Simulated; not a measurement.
# CH4AlClO2: results and run times by method

CH4AlClO2 has 9 atoms, and is taken here as neutral and with spin multiplicity 1. A run at the CCSD(T)/def2-TZVPP level (233 basis functions) finished in 69 s, on 4 threads of an AMD EPYC 7B13 (Zen 3).

Neighbour distances include: Al–Cl 2.16 Å, Al–O 1.96 Å, C–O 1.22 to 1.30 Å, Al–H 1.58 Å. Single points, computed with an electronic-structure code. Hardware for each run: 4 threads of an AMD EPYC 7B13 (Zen 3).

| Method | Basis | Energy (hartree) | Correlation energy (hartree) | HOMO–LUMO gap (eV) | Dipole (D) | Wall time | Notes |
| --- | --- | --- | --- | --- | --- | --- | --- |
| LDA | def2-TZVPP (233 functions) | −889.79993 | – | 2.95 | – | 1.0 s |  |
| BLYP-D4 | def2-TZVPP (233 functions) | −893.76080 | – | 3.13 | – | 1.5 s |  |
| B97M-V | def2-TZVPP (233 functions) | −893.57160 | – | 3.82 | – | 5.5 s |  |
| r²SCAN-D4 | def2-TZVPP (233 functions) | −893.63639 | – | 3.64 | 6.09 | 3.1 s | also forces |
| BHLYP-D4 | def2-TZVPP (233 functions) | −893.70045 | – | 7.96 | – | 2.3 s |  |
| HSE06-D4 | def2-TZVPP (233 functions) | −893.29376 | – | 4.73 | – | 2.4 s |  |
| PBE0-D4 | def2-TZVPP (233 functions) | −893.31689 | – | 5.52 | – | 2.3 s |  |
| PBE-QIDH | def2-TZVPP (233 functions) | −893.11526 | – | – | – | 3.7 s | 13 frozen orbitals |
| MP2 | def2-QZVPP (431 functions) | −892.55324 | −0.97477 | – | – | 13 s | 13 frozen orbitals |
| RPA@PBE | def2-TZVPP (233 functions) | −892.93501 | −1.45273 | – | – | 3.5 s | 13 frozen orbitals |
| CCSD(T) | def2-TZVPP (233 functions) | −892.52268 | −0.97314 | – | – | 69 s | 13 frozen orbitals |

With matching settings and hardware, PBE-QIDH/def2-TZVPP took about 3.7 times as long as LDA/def2-TZVPP, RPA@PBE/def2-TZVPP about 3.5 times and CCSD(T)/def2-TZVPP about 69 times. No ratio to LDA/def2-TZVPP is drawn for r²SCAN-D4/def2-TZVPP or MP2/def2-QZVPP, since the runs differ in settings.

The CCSD(T)/def2-TZVPP run was launched with `dft run in.yaml --threads 4 --pin off --events-out ev --progress --plain --max-ram 10444MiB`.

Each time is the wall time of a single run on a shared host, where other jobs can slow it. The times of the program are those of a development build of December 2026. Unless noted, its times include a search for a lower state from other starts. The results hold for the settings shown, and need not be converged.
